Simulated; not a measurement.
# How long does CCSD(T) take for SiSeF3?

SiSeF3 (SMILES F[Si](F)(F)[Se]) has 5 atoms, and is taken here as neutral and with spin multiplicity 2. A run at the CCSD(T)/def2-TZVPP level (183 basis functions) took 3.7 min, on 4 threads of an Arm Neoverse V2. Every run below took under five minutes.

Neighbour distances: Si–Se 2.24 Å, Si–F 1.57 Å. Single points, run with an electronic-structure code. Settings: unrestricted. Each run used 4 threads of an Arm Neoverse V2.

| Method | Basis | Energy (hartree) | Correlation energy (hartree) | Dipole (D) | Wall time | Notes |
| --- | --- | --- | --- | --- | --- | --- |
| BLYP-D4 | def2-TZVPP (183 functions) | −2990.95724 | – | – | 9.0 s |  |
| revPBE-D4 | def2-TZVPP (183 functions) | −2990.56816 | – | – | 9.0 s |  |
| B97M-V | def2-TZVPP (183 functions) | −2990.31044 | – | – | 38 s |  |
| r²SCAN-D4 | def2-TZVPP (183 functions) | −2990.77761 | – | 1.13 | 20 s | also forces |
| HSE06-D4 | def2-TZVPP (183 functions) | −2990.22889 | – | – | 17 s |  |
| PBE0-D4 | def2-TZVPP (183 functions) | −2990.24398 | – | – | 10 s |  |
| r²SCANh-D4 | def2-TZVPP (183 functions) | −2990.75733 | – | – | 25 s |  |
| PBE-QIDH | def2-TZVPP (183 functions) | −2989.80941 | – | – | 10 s | 17 frozen orbitals |
| MP2 | def2-QZVPP (330 functions) | −2989.02538 | −1.47406 | – | 36 s | 17 frozen orbitals |
| RPA@PBE | def2-TZVPP (183 functions) | −2989.04135 | −1.63541 | – | 9.5 s | 17 frozen orbitals |
| CCSD(T) | def2-TZVPP (183 functions) | −2988.61148 | −1.13196 | – | 3.7 min | 17 frozen orbitals |

No ratio to BLYP-D4/def2-TZVPP is drawn for the higher levels, because of different settings or searches for a lower state.

The CCSD(T)/def2-TZVPP run was launched with `dft run in.yaml --threads 4 --pin off --events-out ev --progress --plain --max-ram 10444MiB`.

Each time is the wall time of a single run on a shared host, where other jobs can slow it. The times of the program are those of a development build of December 2026. Unless noted, its times include a search for a lower state from other starts. Results belong to these settings; their convergence is not shown here.
